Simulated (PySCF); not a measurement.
# Timings for C3H12Ge2Si: KT3 and PBE0

C3H12Ge2Si (SMILES C=C(C)[SiH2][GeH2][GeH3]) has 18 atoms, and is taken here as neutral and with spin multiplicity 1. An NMR calculation at the PBE0/pcSseg-1 level (217 basis functions) took 48 s in PySCF, on 1 thread of an Arm Neoverse V2. Every run below took under a minute.

Neighbour distances include: Ge–Ge 2.43 Å, Ge–Si 2.38 Å, Si–C 1.89 Å, C–C 1.34 to 1.50 Å. NMR calculations, run with PySCF 2.14.0 (with in-house routines). Settings: pcSseg-1 (217 functions); density fitting. Hardware for each run: 1 thread of an Arm Neoverse V2.
- KT3: 49 s; mean C shielding 84.9 ppm, mean H shielding 27.72 ppm, HOMO–LUMO gap 5.29 eV
- PBE0 (continuum solvent, tetrahydrofuran): 48 s; mean C shielding 78.3 ppm, mean H shielding 27.52 ppm, HOMO–LUMO gap 7.32 eV

No cost ratio is given, since the runs differ in settings.

Times are wall-clock times, each measured once on a shared host, where other jobs can slow it. Results belong to these settings; their convergence is not shown here.
